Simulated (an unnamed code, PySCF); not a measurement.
C3H15NSi3: B3LYP and PBE0

C3H15NSi3 (SMILES CN(C)[Si](C)([SiH3])[SiH3]) has 22 atoms, and is taken here as neutral and with spin multiplicity 1. An NMR calculation at the PBE0/pcSseg-1 level (215 basis functions) needed 39 s in PySCF, on 1 thread of an Arm Neoverse V1.

Neighbour distances include: Si–Si 2.33 to 2.35 Å, Si–N 1.74 Å, Si–C 1.92 Å, C–N 1.44 Å. NMR calculation with field gradients, computed with PySCF 2.14.0 (with in-house routines). Settings: pcSseg-1 (215 functions); density fitting. PBE0 took 39 s on 1 thread of an Arm Neoverse V1. Result: mean C shielding 158.2 ppm, mean H shielding 29.26 ppm, HOMO–LUMO gap 5.70 eV.

Neighbour distances at the start include: Si–Si 2.22 Å, Si–N 1.82 Å, Si–C 1.87 Å, C–N 1.47 Å. Geometry optimisation, computed with the unnamed code. Settings: STO-3G (62 functions); B3LYP on 1 thread of an Arm Neoverse V1. Result: energy −1034.43925 hartree, dipole 0.93 D.

The B3LYP/STO-3G run was launched with:
    dft run input.yaml --threads 1 --pin off --max-ram 2048MiB --backend cpu --events-out ev --progress --plain --runs-dir out

Each time is the wall time of a single run on a shared host, where other jobs can slow it. The results hold for the settings shown, and need not be converged.
